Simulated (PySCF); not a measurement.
GeSiN2H7: results and run times by method

GeSiN2H7 (SMILES [SiH3][N][NH][GeH3]) has 11 atoms, and is taken here as neutral and with spin multiplicity 2. A run at the B3LYP-D3(BJ)/def2-TZVP level (189 basis functions) finished in 37 s in PySCF, on 1 thread of an Intel Xeon at 2.5 GHz.

Neighbour distances include: Ge–N 1.86 Å, Si–N 1.75 Å, N–N 1.32 Å, Ge–H 1.53 to 1.54 Å. Single points, run with PySCF 2.14.0 (with in-house routines). Settings: unrestricted; density fitting. Each run used 1 thread of an Intel Xeon at 2.5 GHz.

Method        Basis                        Energy (hartree)  Dipole (D)  Wall time
HF            aug-pcseg-1 (172 functions)  −2476.89801       1.86        11 s
B3LYP-D3(BJ)  def2-TZVP (189 functions)    −2480.28916       2.12        37 s

No ratio is drawn from the two times, since the runs differ in settings.

Each time is the wall time of a single run on a shared host, where other jobs can slow it. The results hold for the settings shown, and need not be converged.
